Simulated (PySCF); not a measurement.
# CeNH4O2 at 4 levels of theory: results, times and hardware

CeNH4O2 has 8 atoms, and is taken here with a charge of +1 and with spin multiplicity 1. A run at the PBE0 level (92 basis functions) finished in 4.6 s in PySCF, on 2 threads of an Arm Neoverse V2, building on an earlier run. Every run below took under ten seconds.

Neighbour distances: Ce–O 2.45 Å, Ce–N 1.82 Å, O–H 0.98 Å. Single points with forces, computed with PySCF 2.14.0. Settings: Ce lcecp-2-SVP with ECP46, N def2-SVP, O def2-SVP, H def2-SVP (92 functions); density fitting; started from an earlier run. Each run used 2 threads of an Arm Neoverse V2.

| Method | Energy (hartree) | HOMO–LUMO gap (eV) | Wall time |
| --- | --- | --- | --- |
| PBE | −245.60980 | 2.26 | 5.2 s |
| M06-L | −245.78481 | 2.97 | 7.4 s |
| PBE0 | −245.57427 | 4.25 | 4.6 s |
| ωB97X | −245.73918 | 8.43 | 6.0 s |

No ratio to PBE is drawn for M06-L, PBE0 or ωB97X, because of a start from an earlier run.

The PBE0 run was launched with `OMP_NUM_THREADS=2 python run.py`.

Times are wall-clock times, each measured once on a shared host, where other jobs can slow it. Results belong to these settings; their convergence is not shown here.
